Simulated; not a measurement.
# Ti2Zn6Ga16O32 at 2 levels of theory: results, times and hardware

The system is a supercell of composition Ti2Zn6Ga16O32. A run at the r²SCAN level (56 atoms, 1×1×1 shifted k mesh) finished in 11 s, on one NVIDIA H100 GPU and 4 threads of an AMD EPYC 7R13 (Zen 3).

Cell: 56 atoms, edges of 8.340 Å, angles of 90°, 10.36 Å³ per atom. Single point with forces, populations and analysis of states, run with an electronic-structure code. Settings: plane waves to 500 eV with PAW; a 1×1×1 shifted k mesh; no spin polarisation; symmetry off. r²SCAN took 11 s on one NVIDIA H100 GPU and 4 threads of an AMD EPYC 7R13 (Zen 3). Result: no gap, largest force 0.324 eV/Å.

Starting cell: 56 atoms, edges of 8.340 Å, angles of 90°, 10.36 Å³ per atom. Its atoms' positions may differ from those above. Relaxation of the atoms, computed with an electronic-structure code. Further output: populations. Settings: plane waves to 420 eV with PAW; a 1×1×1 shifted k mesh; no spin polarisation; symmetry off. PBEsol took 15 s on one NVIDIA H100 GPU and 4 threads of an AMD EPYC 7R13 (Zen 3). Result: no gap.

The r²SCAN run was launched with `dft run in.yaml --threads 4 --pin off --max-ram 61750MiB --runs-dir r --events-out ev --progress --plain --backend cuda --devices 0, --max-vram 37GiB`.

Each time is the wall time of a single run on a shared host, where other jobs can slow it. Other jobs may have used the GPU too. The program was a development build of December 2026, and later builds may differ in speed. The 1×1×1 mesh is coarse, and a denser one would cost more. The results hold for the settings shown, and need not be converged.
